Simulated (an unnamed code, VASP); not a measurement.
# CuF2 at 4 levels of theory: results, times and hardware

The system is a crystal of composition CuF2. A run at the HSE06 level (6 atoms, 6×4×4 k mesh) took 1.8 min in the unnamed code, on one NVIDIA H100 GPU and 2 threads of an AMD EPYC 7R13 (Zen 3).

Cell: 6 atoms, space group P2_1/c, edges of 3.320, 4.540 and 5.343 Å, angles of 90°, 121.4° and 90°, 11.45 Å³ per atom. Single points with forces and stress, run with the unnamed code. Settings: no spin polarisation.
- PBE (plane waves to 420 eV with PAW; 9×6×6 mesh): 9.4 s on 2 threads of an Arm Neoverse V1; no gap, pressure 5.2 GPa, largest force 0.245 eV/Å
- r²SCAN (plane waves to 500 eV with PAW; 9×6×6 mesh; also bands on a path and fields on a grid): 73 s on 2 threads of an Arm Neoverse N1; no gap, pressure −1.2 GPa, largest force 0.293 eV/Å
- HSE06 (plane waves to 420 eV with PAW; 6×4×4 mesh; also bands on a path): 1.8 min on one NVIDIA H100 GPU and 2 threads of an AMD EPYC 7R13 (Zen 3); no gap, pressure 0.8 GPa, largest force 0.412 eV/Å
- PBE0 (plane waves to 420 eV with PAW; 6×4×4 mesh; also fields on a grid): 69 s on one NVIDIA H100 GPU and 2 threads of an AMD EPYC 7R13 (Zen 3); no gap, pressure 0.5 GPa, largest force 0.440 eV/Å

No ratio to PBE is drawn for r²SCAN, HSE06 or PBE0, since the runs differ in hardware and settings.

The starting cell is the same as above. Relaxation of cell and atoms, computed with VASP 6.6.1. Settings: plane waves to 660 eV with PAW (Cu, F); a 7×4×4 k mesh; no spin polarisation. r²SCAN result: relaxed volume 11.29 Å³/atom, no gap.

r²SCAN includes a first relaxation with PBE.

Each step of the r²SCAN (VASP) run was launched with `mpirun -np 1 vasp_std > vasp.out`.

Each time is the wall time of a single run on a shared host, where other jobs can slow it. Other jobs may have used the GPU too. The unnamed code was a development build of December 2026, and later builds may differ in speed. Results belong to these settings; their convergence is not shown here.
